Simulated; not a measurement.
NbPb31S32 at 2 levels of theory: results, times and hardware

The system is a supercell of composition NbPb31S32 with a charge of −1 per cell. A run at the HSE06 level (64 atoms, 1×1×1 shifted k mesh) finished in 38 s, on one NVIDIA GB200 GPU and 8 threads of an Arm Neoverse V2. Every run below took under a minute.

Cell: 64 atoms, edges of 11.800 Å, angles of 90°, 25.67 Å³ per atom. Single point with forces, populations and analysis of states, computed with an electronic-structure code. Settings: plane waves to 420 eV with PAW; a 1×1×1 shifted k mesh; no spin polarisation; symmetry off. HSE06 took 38 s on one NVIDIA GB200 GPU and 8 threads of an Arm Neoverse V2. Result: largest force 0.298 eV/Å.

At one k point in this cell, the results of HSE06 may be off.

Starting cell: 64 atoms, edges of 11.800 Å, angles of 90°, 25.67 Å³ per atom. Its atoms' positions may differ from those above. Relaxation of the atoms, run with an electronic-structure code. Further output: populations. Settings: plane waves to 420 eV with PAW; a 1×1×1 shifted k mesh; no spin polarisation; symmetry off. PBEsol took 11 s on one NVIDIA GB200 GPU and 8 threads of an Arm Neoverse V2. Result: gap 0.10 eV.

The HSE06 run was launched with:
    dft run in.yaml --threads 8 --pin off --max-ram 118750MiB --runs-dir r --events-out ev --progress --plain --backend cuda --devices 0, --max-vram 170GiB

Each time is the wall time of a single run on a host shared with other jobs, which makes it rough. Other jobs may have used the GPU too. The times of the program are those of a development build of December 2026. Gaps lie between the cell's highest filled and lowest empty level on the k mesh. Results belong to these settings; their convergence is not shown here.
